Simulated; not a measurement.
# GaSnHSO: results and run times by method

GaSnHSO (SMILES [SH]#[Sn][O][Ga]) has 5 atoms, and is taken here as neutral and with spin multiplicity 1. A run at the CCSD(T)/def2-SVP level (95 basis functions) took 14 s, on 1 thread of an Arm Neoverse V1. Every run below took under a minute.

Neighbour distances: Sn–S 2.47 Å, Sn–O 1.99 Å, Ga–O 1.80 Å, S–H 1.35 Å. Single points, run with an electronic-structure code. Settings: core potential. Each run used 1 thread of an Arm Neoverse V1.
- MP2 (def2-TZVPP, 185 functions; 19 frozen orbitals): 9.3 s; energy −2610.65290 hartree, correlation energy −0.92226 hartree
- CCSD(T) (def2-SVP, 95 functions; 19 frozen orbitals): 14 s; energy −2609.87823 hartree, correlation energy −0.64016 hartree

No cost ratio is given, since the runs differ in settings.

Another geometry was used too. Neighbour distances: Sn–S 2.45 Å, Sn–O 2.03 Å, Ga–O 1.79 Å, S–H 1.32 Å. Single point, run with an electronic-structure code. Settings: def2-SVP (95 functions); no search from other starts; core potential. r²SCAN-D4 took 3.6 s on 1 thread of an Arm Neoverse V1. Result: energy −2612.85106 hartree.

The CCSD(T)/def2-SVP run was launched with `dft run input.yaml --threads 1 --pin off --max-ram 2610MiB --events-out events.jsonl --progress --plain --runs-dir runs`.

Each time is the wall time of a single run on a host shared with other jobs, which makes it rough. The program was a development build of December 2026, and later builds may differ in speed. Unless noted, its times include a search for a lower state from other starts. Results belong to these settings; their convergence is not shown here.
